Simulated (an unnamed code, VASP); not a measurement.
# TiH: results and run times by method

The system is a crystal of composition TiH. A run at the HSE06 level (2 atoms, 6×6×6 k mesh) took 4.8 s in the unnamed code, on 2 threads of an AMD EPYC 9R45 (Zen 5).

Cell: 2 atoms, space group Fm-3m, edges of 2.955 Å, angles of 60°, 9.13 Å³ per atom. Single points with forces and stress, computed with the unnamed code. Settings: no spin polarisation.

| Method | Basis | k mesh | Gap (eV) | Pressure (GPa) | Wall time | Hardware | Notes |
| --- | --- | --- | --- | --- | --- | --- | --- |
| PBE | PAW, 420 eV | 16×16×16 | none | 1.0 | 14 s | 1 thread, Arm Neoverse V1 | also analysis of states |
| PBEsol | PAW, 420 eV | 20×20×20 | none | −3.7 | 7.6 s | 1 thread, Arm Neoverse N1 | also fields on a grid |
| r²SCAN | PAW, 500 eV | 8×8×8 | none | −0.4 | 0.90 s | 1 thread, Intel Xeon 6975P-C (Granite Rapids) |  |
| HSE06 | PAW, 420 eV | 6×6×6 | none | −1.8 | 4.8 s | 2 threads, AMD EPYC 9R45 (Zen 5) | also DOS |
| PBE0 | PAW, 420 eV | 6×6×6 | none | −3.1 | 5.5 s | 2 threads, AMD EPYC 9R45 (Zen 5) | also DOS and fields on a grid |

No ratio to PBE is drawn for r²SCAN, HSE06 or PBE0, since the runs differ in hardware and settings.

The starting cell is the same as above. Relaxations of cell and atoms, computed with VASP 6.6.1. Settings: plane waves to 600 eV with PAW (H, Ti_sv); no spin polarisation. Each one ran with 1 MPI rank on an Intel Xeon 6975P-C (Granite Rapids).

| Method | k mesh | Relaxed volume (Å³/atom) | Gap (eV) |
| --- | --- | --- | --- |
| LDA | 11×11×11 | 8.65 | none |
| r²SCAN | 18×18×18 | 9.13 | none |

The HSE06 run was launched with `dft run input.yaml --threads 2 --pin off --max-ram 5632MiB --backend cpu --events-out ev --progress --plain --runs-dir out`.

Times are wall-clock times, each measured once on a host shared with other jobs, which makes it rough. The unnamed code was a development build of December 2026, and later builds may differ in speed. The results hold for the settings shown, and need not be converged.
